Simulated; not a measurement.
The cost of calculations on C2H3FI2

C2H3FI2 (SMILES FC(I)CI) has 8 atoms, and is taken here as neutral and with spin multiplicity 1. A run at the CCSD(T)/def2-TZVPP level (235 basis functions) finished in 6.4 min, on 4 threads of an Arm Neoverse V2. Every run below took under ten minutes.

Neighbour distances: C–I 2.13 to 2.15 Å, C–F 1.36 Å, C–C 1.50 Å, C–H 1.09 Å. Single points, run with an electronic-structure code. Settings: core potential. Each one ran with 4 threads of an Arm Neoverse V2.

Method     Basis                       Energy (hartree)  Correlation energy (hartree)  HOMO–LUMO gap (eV)  Dipole (D)  Wall time  Notes
PBE-D4     def2-TZVPP (235 functions)  −773.13255        –                             4.00                1.14        2.9 s      also forces
r²SCAN-D4  def2-TZVPP (235 functions)  −773.49080        –                             4.46                1.22        6.0 s      also forces
PBE0-D4    def2-TZVPP (235 functions)  −773.18915        –                             6.04                –           3.6 s
ωB97M-V    def2-TZVPP (235 functions)  −773.24877        –                             10.14               1.10        14 s       also forces
ωB97X-V    def2-TZVPP (235 functions)  −773.26543        –                             10.41               –           9.0 s
B2PLYP     def2-TZVPP (235 functions)  −772.88508        –                             –                   –           7.0 s      11 frozen orbitals
MP2        def2-QZVPP (425 functions)  −772.28603        −1.97685                      –                   –           22 s       11 frozen orbitals
CCSD(T)    def2-TZVPP (235 functions)  −771.88667        −1.58780                      –                   –           6.4 min    11 frozen orbitals

With matching settings and hardware, r²SCAN-D4/def2-TZVPP took about 2.1 times as long as PBE-D4/def2-TZVPP, and ωB97M-V/def2-TZVPP about 4.7 times. No ratio to PBE-D4/def2-TZVPP is drawn for the other higher levels, since the runs differ in settings.

The CCSD(T)/def2-TZVPP run was launched with:
    dft run in.yaml --threads 4 --pin off --events-out ev --progress --plain --max-ram 10444MiB

Times are wall-clock times, each measured once on a shared host, where other jobs can slow it. The times of the program are those of a development build of December 2026. Unless noted, its times include a search for a lower state from other starts. The results hold for the settings shown, and need not be converged.
